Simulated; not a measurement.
# Timings for C2H3Al2F: HF and r²SCAN

C2H3Al2F (SMILES C=[C]1[AlH][Al]1[F]) has 8 atoms, and is taken here as neutral and with spin multiplicity 1. A run at the r²SCAN-D4/def2-SVP level (93 basis functions) finished in 3.9 s, on 2 threads of an AMD EPYC (Zen 3). Every run below took under ten seconds.

Neighbour distances include: Al–Al 2.50 Å, Al–F 1.67 Å, Al–C 2.05 to 2.14 Å, C–C 1.33 Å. Single points, run with an electronic-structure code. Each run used 2 threads of an AMD EPYC (Zen 3).

| Method | Basis | Energy (hartree) | Wall time | Notes |
| --- | --- | --- | --- | --- |
| r²SCAN-D4 | def2-SVP (93 functions) | −662.25344 | 3.9 s | no search from other starts |
| HF | STO-3G (36 functions) | −652.43975 | 0.88 s |  |

No cost ratio is given, since the runs differ in settings.

The r²SCAN-D4/def2-SVP run was launched with `dft run input.yaml --threads 2 --pin off --max-ram 4350MiB --events-out events.jsonl --progress --plain --runs-dir runs`.

Each time is the wall time of a single run on a host shared with other jobs, which makes it rough. The times of the program are those of a development build of December 2026. Unless noted, its times include a search for a lower state from other starts. The results hold for the settings shown, and need not be converged.
